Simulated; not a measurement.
# NaSi11N16: results and run times by method

The system is a supercell of composition NaSi11N16. A run at the HSE06 level (28 atoms, 1×1×1 shifted k mesh) finished in 25 s, on 8 threads of an Intel Xeon Platinum 8375C (Ice Lake), building on an earlier run.

Cell: 28 atoms, edges of 7.663, 7.663 and 5.852 Å, angles of 90°, 90° and 120°, 10.63 Å³ per atom. Single points with forces, computed with an electronic-structure code. Settings: a 1×1×1 shifted k mesh; spin-polarised; total moment held. Each one ran with 8 threads of an Intel Xeon Platinum 8375C (Ice Lake).

| Method | Basis | Gap (eV) | Largest force (eV/Å) | Net moment (μB) | Wall time | Notes |
| --- | --- | --- | --- | --- | --- | --- |
| LDA | PAW (an earlier set), 420 eV | 0.38 | 0.494 | 1.00 | 2.9 s |  |
| PBE | PAW (an earlier set), 550 eV | 0.49 | 0.014 | 1.00 | 5.0 s |  |
| r²SCAN | PAW (an earlier set), 500 eV | 0.83 | 0.377 | 1.00 | 5.8 s |  |
| HSE06 | PAW (an earlier set), 420 eV | 1.95 | 1.019 | 1.00 | 25 s | started from an earlier run; also populations, field gradients and analysis of states |

No ratio to PBE is drawn for r²SCAN or HSE06, since the runs differ in settings. The gap is 1.57 eV wider with HSE06 than with LDA.

The HSE06 run was launched with `dft run input.yaml --threads 8 --pin off --max-ram 18841MiB --backend cpu --events-out ev --progress --plain --runs-dir out`.

Times are wall-clock times, each measured once on a host shared with other jobs, which makes it rough. The program was a development build of December 2026, and later builds may differ in speed. With spin, its times can include a search for a lower state. Gaps lie between the cell's highest filled and lowest empty level on the k mesh. The 1×1×1 mesh is coarse, and a denser one would cost more. The results hold for the settings shown, and need not be converged.
